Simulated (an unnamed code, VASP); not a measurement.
# Re3Pt at 2 levels of theory: results, times and hardware

The system is a crystal of composition Re3Pt. A relaxation of cell and atoms at the r²SCAN level (8 atoms, 8×8×8 k mesh) took 45 min in VASP, with 1 MPI rank on an Intel Xeon.

Starting cell: 8 atoms, space group Pm-3n, edges of 4.940 Å, angles of 90°, 15.07 Å³ per atom. Relaxation of cell and atoms, run with VASP 6.6.1. Settings: plane waves to 660 eV with PAW (Pt, Re); an 8×8×8 k mesh; no spin polarisation. r²SCAN took 45 min with 1 MPI rank on an Intel Xeon. Result: relaxed volume 14.92 Å³/atom, no gap.

The time of r²SCAN includes a first relaxation with PBE, which took 17 min.

Starting cell: 8 atoms, space group Pm-3n, edges of 4.933 Å, angles of 90°, 15.01 Å³ per atom. Relaxation of cell and atoms, run with the unnamed code. Settings: plane waves to 420 eV with PAW; a 3×3×3 k mesh; no spin polarisation. PBE result: relaxed volume 15.20 Å³/atom, no gap.

Each step of the r²SCAN run was launched with `mpirun -np 1 vasp_std > vasp.out`.

Times are wall-clock times, each measured once on a host shared with other jobs, which makes it rough. The unnamed code was a development build of December 2026. The results hold for the settings shown, and need not be converged.
